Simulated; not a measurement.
Timings for AgF: ωB97M-V and CCSD(T)

AgF has 2 atoms, and is taken here with a charge of +1 and with spin multiplicity 2. A run at the CCSD(T)/def2-SVP level (45 basis functions) took 7.5 s, on 1 thread of an Arm Neoverse V1. Every run below took under ten seconds.

Neighbour distances: Ag–F 1.99 Å. Single points, run with an electronic-structure code. Settings: def2-SVP (45 functions); unrestricted; core potential. Each one ran with 1 thread of an Arm Neoverse V1.

Method   Energy (hartree)  Correlation energy (hartree)  Wall time  Notes
ωB97M-V  −246.21900        –                             7.2 s
CCSD(T)  −245.56395        −0.45381                      7.5 s      1 frozen orbital

No cost ratio is given, since the runs differ in settings.

The CCSD(T) run was launched with:
    dft run input.yaml --threads 1 --pin off --max-ram 3480MiB --events-out events.jsonl --progress --plain --runs-dir runs

Times are wall-clock times, each measured once on a host shared with other jobs, which makes it rough. The times of the program are those of a development build of December 2026. Unless noted, its times include a search for a lower state from other starts. Results belong to these settings; their convergence is not shown here.
